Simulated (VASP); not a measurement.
# What PBE and r²SCAN cost for MnPtCl6

The system is a crystal of composition MnPtCl6. A run at the r²SCAN level (8 atoms, 6×6×6 k mesh) finished in 29 min in VASP, with 1 MPI rank on an AMD EPYC (Zen 5).

Cell: 8 atoms, space group R-3, edges of 6.485, 6.485 and 7.110 Å, angles of 117.1°, 90° and 120°, 27.52 Å³ per atom. Single point with forces and stress, computed with VASP 6.6.1. Settings: plane waves to 500 eV with PAW (Cl, Mn_pv, Pt); a 6×6×6 k mesh; no spin polarisation. PBE took 7.2 min with 1 MPI rank on an Intel Xeon (Emerald Rapids). Result: no gap, pressure −6.0 GPa, largest force 0.807 eV/Å.

The forces show that the atoms are well away from equilibrium.

Another cell: 8 atoms, space group R-3, edges of 6.526, 6.526 and 7.154 Å, angles of 117.1°, 90° and 120°, 28.04 Å³ per atom. Single point with forces and stress, run with VASP 6.6.1. Settings: plane waves to 550 eV with PAW (Cl, Mn_pv, Pt); a 6×6×6 k mesh; no spin polarisation. r²SCAN took 29 min with 1 MPI rank on an AMD EPYC (Zen 5). Result: no gap, pressure −8.0 GPa, largest force 0.444 eV/Å.

The time of r²SCAN includes a first step with PBE, which took 7.4 min.

Each step of the r²SCAN run was launched with `mpirun -np 1 vasp_std > vasp.out`.

Each time is the wall time of a single run on a host shared with other jobs, which makes it rough. Results belong to these settings; their convergence is not shown here.
